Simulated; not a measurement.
# How long does PBE-QIDH take for C3H10O3Ti?

C3H10O3Ti has 17 atoms, and is taken here with a charge of +1 and with spin multiplicity 2. A run at the PBE-QIDH/def2-TZVP level (291 basis functions) needed 41 s, on 4 threads of an Arm Neoverse V1, building on an earlier run.

Neighbour distances: Ti–O 1.76 Å, C–O 1.38 Å, Ti–H 1.69 Å, C–H 1.10 to 1.11 Å. Single points, computed with an electronic-structure code. Settings: def2-TZVP (291 functions); unrestricted; no search from other starts. Hardware for each run: 4 threads of an Arm Neoverse V1.

| Method | Energy (hartree) | Wall time | Notes |
| --- | --- | --- | --- |
| PBE-D4 | −1194.80839 | 8.5 s | started from an earlier run |
| PBE0-D4 | −1194.79901 | 67 s |  |
| PBE-QIDH | −1194.57075 | 41 s | 11 frozen orbitals; started from an earlier run |

No ratio to PBE-D4 is drawn for PBE0-D4 or PBE-QIDH, because of different settings or a start from an earlier run.

The PBE-QIDH run was launched with `dft run in.yaml --threads 4 --pin off --events-out ev --progress --plain --max-ram 4787MiB`.

Times are wall-clock times, each measured once on a shared host, where other jobs can slow it. The times of the program are those of a development build of December 2026. The results hold for the settings shown, and need not be converged.
